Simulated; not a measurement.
# How long does CCSD(T) take for C4H2BrFO?

C4H2BrFO (SMILES Fc1ccc(Br)o1) has 9 atoms, and is taken here as neutral and with spin multiplicity 1. A run at the CCSD(T)/def2-SVP level (126 basis functions) needed 45 s, on 2 threads of an Intel Xeon at 2.7 GHz. Every run below took under a minute.

Neighbour distances include: C–Br 1.86 Å, C–F 1.32 Å, C–O 1.35 to 1.37 Å, C–C 1.37 to 1.44 Å. Single points, run with an electronic-structure code. Each run used 2 threads of an Intel Xeon at 2.7 GHz.
- PBE0 (def2-SVPD, 183 functions; also forces): 12 s; energy −2901.62438 hartree, HOMO–LUMO gap 6.34 eV, dipole 1.81 D
- MP2 (def2-TZVPP, 262 functions; 15 frozen orbitals): 22 s; energy −2900.80493 hartree, correlation energy −1.37728 hartree
- CCSD(T) (def2-SVP, 126 functions; 15 frozen orbitals): 45 s; energy −2899.89410 hartree, correlation energy −1.16902 hartree

No ratio to PBE0/def2-SVPD is drawn for MP2/def2-TZVPP or CCSD(T)/def2-SVP, since the runs differ in settings.

Another geometry was used too. Neighbour distances include: C–Br 1.86 Å, C–F 1.32 Å, C–O 1.34 to 1.35 Å, C–C 1.36 to 1.42 Å. Single point, run with an electronic-structure code. Settings: def2-SVP (126 functions); no search from other starts. r²SCAN-D4 took 3.6 s on 2 threads of an Intel Xeon at 2.7 GHz. Result: energy −2902.07755 hartree.

The CCSD(T)/def2-SVP run was launched with `dft run input.yaml --threads 2 --pin off --max-ram 4350MiB --events-out events.jsonl --progress --plain --runs-dir runs`.

Times are wall-clock times, each measured once on a host shared with other jobs, which makes it rough. The times of the program are those of a development build of December 2026. Unless noted, its times include a search for a lower state from other starts. The results hold for the settings shown, and need not be converged.
